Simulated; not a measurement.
# CH7FOSi2 at 2 levels of theory: results, times and hardware

CH7FOSi2 (SMILES C[SiH2]O[SiH2]F) has 12 atoms, and is taken here as neutral and with spin multiplicity 3, which need not be its ground state. A run at the PBE-QIDH/cc-pVTZ-DK level (256 basis functions) took 2.5 min, on 4 threads of an Arm Neoverse N1. Every run below took under five minutes.

Neighbour distances include: Si–F 1.61 Å, Si–O 1.60 to 1.63 Å, Si–C 1.89 Å, Si–H 1.45 to 1.46 Å. Single point, computed with an electronic-structure code. Settings: def2-SVP (113 functions); unrestricted; no search from other starts. r²SCAN-D4 took 6.0 s on 2 threads of an Intel Xeon at 2.7 GHz. Result: energy −795.73285 hartree.

Another geometry was used too. Neighbour distances include: Si–F 1.65 Å, Si–O 1.62 to 1.63 Å, Si–C 1.82 Å, Si–H 1.45 to 1.54 Å. The geometry need not be a minimum. Single point with forces, run with an electronic-structure code. Settings: cc-pVTZ-DK (256 functions); unrestricted. PBE-QIDH (13 frozen orbitals) took 2.5 min on 4 threads of an Arm Neoverse N1. Result: energy −797.03802 hartree.

The PBE-QIDH/cc-pVTZ-DK run was launched with `dft run in.yaml --threads 4 --pin off --events-out ev --progress --plain --max-ram 10444MiB`.

Times are wall-clock times, each measured once on a host shared with other jobs, which makes it rough. The times of the program are those of a development build of December 2026. Unless noted, its times include a search for a lower state from other starts. Results belong to these settings; their convergence is not shown here.
